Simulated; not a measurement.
# C2H6AlClO: results and run times by method

C2H6AlClO has 11 atoms, and is taken here as neutral and with spin multiplicity 1. A run at the CCSD(T)/def2-TZVPP level (261 basis functions) took 3.0 min, on 4 threads of an Arm Neoverse V2. Every run below took under five minutes.

Neighbour distances include: Al–Cl 2.16 Å, Al–O 1.95 Å, C–O 1.22 Å, C–C 1.47 Å. Single points, computed with an electronic-structure code. Each run used 4 threads of an Arm Neoverse V2.

| Method | Basis | Energy (hartree) | Correlation energy (hartree) | HOMO–LUMO gap (eV) | Dipole (D) | Wall time | Notes |
| --- | --- | --- | --- | --- | --- | --- | --- |
| LDA | def2-TZVPP (261 functions) | −853.99280 | – | 2.39 | – | 1.4 s |  |
| revPBE-D4 | def2-TZVPP (261 functions) | −857.66856 | – | 2.58 | – | 2.2 s |  |
| B97M-V | def2-TZVPP (261 functions) | −857.64592 | – | 3.16 | – | 9.5 s |  |
| r²SCAN-D4 | def2-TZVPP (261 functions) | −857.69391 | – | 2.99 | 6.80 | 5.5 s | also forces |
| HSE06-D4 | def2-TZVPP (261 functions) | −857.37104 | – | 4.06 | – | 3.6 s |  |
| LC-ωPBE | def2-TZVPP (261 functions) | −857.53199 | – | 10.07 | – | 2.8 s |  |
| PBE0-D4 | def2-TZVPP (261 functions) | −857.39379 | – | 4.85 | – | 3.4 s |  |
| B2PLYP | def2-TZVPP (261 functions) | −857.46626 | – | – | – | 6.5 s | 13 frozen orbitals |
| MP2 | def2-QZVPP (491 functions) | −856.61542 | −0.90568 | – | – | 23 s | 13 frozen orbitals |
| RPA@PBE | def2-TZVPP (261 functions) | −857.02446 | −1.40664 | – | – | 6.0 s | 13 frozen orbitals |
| CCSD(T) | def2-TZVPP (261 functions) | −856.60781 | −0.92564 | – | – | 3.0 min | 13 frozen orbitals |

On like hardware and at like settings, B2PLYP/def2-TZVPP took about 4.7 times as long as LDA/def2-TZVPP, RPA@PBE/def2-TZVPP about 4.3 times and CCSD(T)/def2-TZVPP about 130 times. No ratio to LDA/def2-TZVPP is drawn for r²SCAN-D4/def2-TZVPP or MP2/def2-QZVPP, since the runs differ in settings.

The CCSD(T)/def2-TZVPP run was launched with `dft run in.yaml --threads 4 --pin off --events-out ev --progress --plain --max-ram 10444MiB`.

Times are wall-clock times, each measured once on a host shared with other jobs, which makes it rough. The program was a development build of December 2026, and later builds may differ in speed. Unless noted, its times include a search for a lower state from other starts. Results belong to these settings; their convergence is not shown here.
